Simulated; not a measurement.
# What PBE and PBE0 cost for C7H17InO

C7H17InO has 26 atoms, and is taken here as neutral and with spin multiplicity 3, which need not be its ground state. A run at the PBE0-D4/def2-TZVP level (400 basis functions) took 3.2 min, on 4 threads of an Arm Neoverse V1. Every run below took under five minutes.

Neighbour distances include: In–O 2.03 Å, In–C 2.16 to 2.17 Å, C–O 1.40 Å, C–C 1.52 to 1.53 Å. Single points, run with an electronic-structure code. Settings: def2-TZVP (400 functions); unrestricted; no search from other starts; core potential. Hardware for each run: 4 threads of an Arm Neoverse V1.
- PBE-D4 (started from an earlier run): 23 s; energy −541.87173 hartree
- r²SCAN-D4 (started from an earlier run): 1.7 min; energy −542.18889 hartree
- PBE0-D4: 3.2 min; energy −541.90349 hartree

No ratio to PBE-D4 is drawn for r²SCAN-D4 or PBE0-D4, because of different settings or a start from an earlier run.

The PBE0-D4 run was launched with `dft run in.yaml --threads 4 --pin off --events-out ev --progress --plain --max-ram 6963MiB`.

Times are wall-clock times, each measured once on a shared host, where other jobs can slow it. The times of the program are those of a development build of December 2026. Results belong to these settings; their convergence is not shown here.
